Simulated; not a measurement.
# C2H9GaN at 4 levels of theory: results, times and hardware

C2H9GaN (SMILES [CH3][Ga]([CH3])[NH3+]) has 13 atoms, and is taken here with a charge of +1 and with spin multiplicity 1. A run at the CCSD(T)/def2-SVP level (119 basis functions) needed 13 s, on 2 threads of an Intel Xeon at 2.7 GHz. Every run below took under a minute.

Neighbour distances: Ga–N 2.16 Å, Ga–C 1.95 Å, N–H 1.02 Å, C–H 1.09 to 1.10 Å. Single points, run with an electronic-structure code. Each run used 2 threads of an Intel Xeon at 2.7 GHz.
- PBE0 (def2-TZVPD, 246 functions; also forces): 8.7 s; energy −2060.67376 hartree, HOMO–LUMO gap 7.20 eV
- MP2 (def2-TZVPP, 267 functions; 12 frozen orbitals): 6.9 s; energy −2059.35897 hartree, correlation energy −0.80297 hartree
- CCSD(T) (def2-SVP, 119 functions; 12 frozen orbitals): 13 s; energy −2058.89365 hartree, correlation energy −0.74054 hartree

No ratio to PBE0/def2-TZVPD is drawn for MP2/def2-TZVPP or CCSD(T)/def2-SVP, since the runs differ in settings.

Another geometry was used too. Neighbour distances: Ga–N 2.26 Å, Ga–C 2.04 Å, N–H 1.02 Å, C–H 1.09 Å. Single point, computed with an electronic-structure code. Settings: def2-SVP (119 functions); no search from other starts. r²SCAN-D4 took 3.3 s on 2 threads of an Intel Xeon at 2.7 GHz. Result: energy −2060.59060 hartree.

The CCSD(T)/def2-SVP run was launched with `dft run input.yaml --threads 2 --pin off --max-ram 4350MiB --events-out events.jsonl --progress --plain --runs-dir runs`.

Each time is the wall time of a single run on a shared host, where other jobs can slow it. The program was a development build of December 2026, and later builds may differ in speed. Unless noted, its times include a search for a lower state from other starts. The results hold for the settings shown, and need not be converged.
